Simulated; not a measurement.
Timings for C5H7BrSi: r²SCAN, CCSD(T) and more

C5H7BrSi (SMILES [SiH3]C1=CC(Br)=CC1) has 14 atoms, and is taken here as neutral and with spin multiplicity 1. A run at the CCSD(T)/def2-SVP level (155 basis functions) took 34 s, on 2 threads of an AMD EPYC 9R45 (Zen 5). Every run below took under a minute.

Neighbour distances include: C–Br 1.88 Å, Si–C 1.86 Å, C–C 1.36 to 1.51 Å, Si–H 1.49 to 1.50 Å. Single points, run with an electronic-structure code. Hardware for each run: 2 threads of an AMD EPYC 9R45 (Zen 5).

Method   Basis                       Energy (hartree)  Correlation energy (hartree)  Wall time  Notes
MP2      def2-TZVPP (343 functions)  −3056.00446       −1.20073                      15 s       19 frozen orbitals
CCSD(T)  def2-SVP (155 functions)    −3055.25957       −1.08449                      34 s       19 frozen orbitals

No ratio is drawn from the two times, since the runs differ in settings.

Another geometry was used too. Neighbour distances include: C–Br 1.89 Å, Si–C 1.87 Å, C–C 1.34 to 1.50 Å, Si–H 1.46 to 1.47 Å. Single point, run with an electronic-structure code. Settings: def2-SVP (155 functions); no search from other starts. r²SCAN-D4 took 1.7 s on 2 threads of an AMD EPYC 9R45 (Zen 5). Result: energy −3057.65840 hartree, HOMO–LUMO gap 3.86 eV.

The CCSD(T)/def2-SVP run was launched with:
    dft run input.yaml --threads 2 --pin off --max-ram 5220MiB --events-out events.jsonl --progress --plain --runs-dir runs

Each time is the wall time of a single run on a shared host, where other jobs can slow it. The program was a development build of December 2026, and later builds may differ in speed. Unless noted, its times include a search for a lower state from other starts. Results belong to these settings; their convergence is not shown here.
